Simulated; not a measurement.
# What PBE and PBE0 cost for Rb2Br

Rb2Br has 3 atoms, and is taken here with a charge of +1 and with spin multiplicity 3, which need not be its ground state. A run at the PBE0-D4/def2-TZVP level (114 basis functions) finished in 4.6 s, on 4 threads of an Arm Neoverse V2.

Neighbour distances: Rb–Rb 4.40 Å, Rb–Br 3.20 Å. Single points, computed with an electronic-structure code. Settings: def2-TZVP (114 functions); unrestricted; no search from other starts; core potential. Each run used 4 threads of an Arm Neoverse V2.
- PBE-D4 (started from an earlier run): 5.5 s; energy −2621.74417 hartree
- r²SCAN-D4 (started from an earlier run): 13 s; energy −2622.14531 hartree
- PBE0-D4: 4.6 s; energy −2621.83534 hartree

No ratio to PBE-D4 is drawn for r²SCAN-D4 or PBE0-D4, because of different settings or a start from an earlier run.

The PBE0-D4 run was launched with `dft run in.yaml --threads 4 --pin off --events-out ev --progress --plain --max-ram 3916MiB`.

Times are wall-clock times, each measured once on a shared host, where other jobs can slow it. The times of the program are those of a development build of December 2026. The results hold for the settings shown, and need not be converged.
